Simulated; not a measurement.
# Timings for C6H4O2: r²SCAN, CCSD(T) and more

C6H4O2 (SMILES C#Cc1occc1O) has 12 atoms, and is taken here as neutral and with spin multiplicity 1. A run at the CCSD(T)/def2-SVP level (132 basis functions) took 74 s, on 2 threads of an Intel Xeon at 2.5 GHz (Skylake/Cascade Lake). Every run below took under five minutes.

Neighbour distances: C–O 1.34 to 1.38 Å, C–C 1.22 to 1.43 Å, O–H 0.97 Å, C–H 1.07 to 1.09 Å. Single points, computed with an electronic-structure code. Each one ran with 2 threads of an Intel Xeon at 2.5 GHz (Skylake/Cascade Lake).
- MP2 (def2-TZVPP, 304 functions; 8 frozen orbitals): 37 s; energy −380.69368 hartree, correlation energy −1.39008 hartree
- CCSD(T) (def2-SVP, 132 functions; 8 frozen orbitals): 74 s; energy −380.07216 hartree, correlation energy −1.20656 hartree

No cost ratio is given, since the runs differ in settings.

Another geometry was used too. Neighbour distances: C–O 1.34 to 1.36 Å, C–C 1.20 to 1.42 Å, O–H 0.96 Å, C–H 1.05 to 1.07 Å. Single point, computed with an electronic-structure code. Settings: def2-SVP (132 functions); no search from other starts. r²SCAN-D4 took 5.4 s on 2 threads of an Intel Xeon at 2.5 GHz (Skylake/Cascade Lake). Result: energy −380.90062 hartree, HOMO–LUMO gap 4.04 eV.

The CCSD(T)/def2-SVP run was launched with `dft run input.yaml --threads 2 --pin off --max-ram 5220MiB --events-out events.jsonl --progress --plain --runs-dir runs`.

Each time is the wall time of a single run on a host shared with other jobs, which makes it rough. The program was a development build of December 2026, and later builds may differ in speed. Unless noted, its times include a search for a lower state from other starts. The results hold for the settings shown, and need not be converged.
